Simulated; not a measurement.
# CH3BeSe at 2 levels of theory: results, times and hardware

CH3BeSe has 6 atoms, and is taken here with a charge of −1 and with spin multiplicity 1. A run at the r²SCAN-D4/def2-SVPD level (97 basis functions) finished in 2.5 s, on 1 thread of an Arm Neoverse V1. Every run below took under ten seconds.

Neighbour distances include: C–Se 1.78 Å, Be–Se 2.40 Å, Be–C 1.77 Å, C–H 1.11 Å. Single points, computed with an electronic-structure code. Hardware for each run: 1 thread of an Arm Neoverse V1.

| Method | Basis | Energy (hartree) | Wall time | Notes |
| --- | --- | --- | --- | --- |
| r²SCAN-D4 | def2-SVPD (97 functions) | −2455.80731 | 2.5 s | no search from other starts |
| HF | STO-3G (31 functions) | −2426.98990 | 0.20 s |  |

No ratio is drawn from the two times, since the runs differ in settings.

The r²SCAN-D4/def2-SVPD run was launched with `dft run input.yaml --threads 1 --pin off --max-ram 2610MiB --events-out events.jsonl --progress --plain --runs-dir runs`.

Each time is the wall time of a single run on a host shared with other jobs, which makes it rough. The program was a development build of December 2026, and later builds may differ in speed. Unless noted, its times include a search for a lower state from other starts. The results hold for the settings shown, and need not be converged.
